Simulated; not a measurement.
# CH7ClGeO2Si at 8 levels of theory: results, times and hardware

CH7ClGeO2Si (SMILES C[O][Ge]([OH])([SiH3])[Cl]) has 13 atoms, and is taken here as neutral and with spin multiplicity 1. A run at the CCSD(T)/def2-TZVPP level (323 basis functions) needed 14 s, on one NVIDIA H100 GPU and 2 threads of an AMD EPYC 7R13 (Zen 3). Every run below took under a minute.

Neighbour distances include: Ge–Cl 2.17 Å, Ge–Si 2.38 Å, Ge–O 1.76 to 1.77 Å, C–O 1.41 Å. Single points, computed with an electronic-structure code. Hardware for each run: one NVIDIA H100 GPU and 2 threads of an AMD EPYC 7R13 (Zen 3).

| Method | Basis | Energy (hartree) | Correlation energy (hartree) | HOMO–LUMO gap (eV) | Dipole (D) | Wall time | Notes |
| --- | --- | --- | --- | --- | --- | --- | --- |
| PBE-D4 | def2-TZVPP (323 functions) | −3018.79897 | – | 5.28 | 1.67 | 6.0 s | also forces |
| r²SCAN-D4 | def2-TZVPP (323 functions) | −3019.50158 | – | 5.92 | 1.75 | 7.0 s | also forces |
| B3LYP-D4 | def2-TZVPP (323 functions) | −3019.76681 | – | 7.17 | 1.79 | 6.0 s | also forces |
| PBE0-D4 | def2-TZVPP (323 functions) | −3018.92472 | – | 7.67 | – | 4.1 s |  |
| ωB97X-V | def2-TZVPP (323 functions) | −3019.29742 | – | 12.09 | – | 8.5 s |  |
| B2PLYP | def2-TZVPP (323 functions) | −3018.90783 | – | – | – | 6.0 s | 22 frozen orbitals |
| MP2 | def2-QZVPP (610 functions) | −3017.30785 | −1.56028 | – | – | 7.5 s | 22 frozen orbitals |
| CCSD(T) | def2-TZVPP (323 functions) | −3016.99026 | −1.31551 | – | – | 14 s | 22 frozen orbitals |

No ratio to PBE-D4/def2-TZVPP is drawn for the higher levels, because of different settings or a GPU on a shared host.

The CCSD(T)/def2-TZVPP run was launched with `dft run in.yaml --threads 2 --pin off --events-out ev --progress --plain --max-ram 32768MiB --backend cuda --devices 0, --max-vram 18GiB`.

Each time is the wall time of a single run on a host shared with other jobs, which makes it rough. Other jobs may have used the GPU too. The times of the program are those of a development build of December 2026. Unless noted, its times include a search for a lower state from other starts. Results belong to these settings; their convergence is not shown here.
